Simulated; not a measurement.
# What PBE and CCSD(T) cost for C2H5BO

C2H5BO has 9 atoms, and is taken here as neutral and with spin multiplicity 1. A run at the CCSD(T)/def2-TZVPP level (194 basis functions) took 45 s, on 2 threads of an Arm Neoverse V2. Every run below took under a minute.

Neighbour distances: C–O 1.43 to 1.46 Å, B–O 1.72 Å, B–C 1.57 Å, C–H 1.09 Å. Single points, run with an electronic-structure code. Settings: def2-TZVPP (194 functions). Each one ran with 2 threads of an Arm Neoverse V2.
- PBE-D4: 1.7 s; energy −178.97506 hartree
- r²SCAN-D4: 3.1 s; energy −179.09570 hartree
- B3LYP-D4: 2.2 s; energy −179.22041 hartree
- PBE0-D4: 2.2 s; energy −178.98930 hartree, HOMO–LUMO gap 4.43 eV
- ωB97M-V: 7.0 s; energy −179.12772 hartree
- CCSD(T) (4 frozen orbitals): 45 s; energy −178.83438 hartree, correlation energy −0.72893 hartree

On like hardware and at like settings, r²SCAN-D4 took about 1.8 times as long as PBE-D4, ωB97M-V about 4.1 times and CCSD(T) about 26 times.

The CCSD(T) run was launched with `dft run in.yaml --threads 2 --pin off --events-out ev --progress --plain --max-ram 4352MiB`.

Times are wall-clock times, each measured once on a shared host, where other jobs can slow it. The times of the program are those of a development build of December 2026. Unless noted, its times include a search for a lower state from other starts. The results hold for the settings shown, and need not be converged.
